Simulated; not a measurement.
# Timings for Mo2H4O8: PBE, PBE0 and more

Mo2H4O8 has 14 atoms, and is taken here as neutral and with spin multiplicity 3, which need not be its ground state. A run at the PBE0-D4/def2-TZVP level (352 basis functions) took 27 s, on 4 threads of an Intel Xeon 6975P-C (Granite Rapids).

Neighbour distances include: Mo–Mo 3.71 Å, Mo–O 1.65 to 2.46 Å, O–O 1.42 to 1.45 Å, Mo–H 1.67 to 1.68 Å. Single points, run with an electronic-structure code. Settings: def2-TZVP (352 functions); unrestricted; no search from other starts; core potential. Each one ran with 4 threads of an Intel Xeon 6975P-C (Granite Rapids).

| Method | Energy (hartree) | Wall time | Notes |
| --- | --- | --- | --- |
| PBE-D4 | −740.38251 | 15 s | started from an earlier run |
| r²SCAN-D4 | −740.68755 | 53 s | started from an earlier run |
| PBE0-D4 | −740.17522 | 27 s |  |

No ratio to PBE-D4 is drawn for r²SCAN-D4 or PBE0-D4, because of different settings or a start from an earlier run.

The PBE0-D4 run was launched with `dft run in.yaml --threads 4 --pin off --events-out ev --progress --plain --max-ram 4787MiB`.

Times are wall-clock times, each measured once on a shared host, where other jobs can slow it. The times of the program are those of a development build of December 2026. Results belong to these settings; their convergence is not shown here.
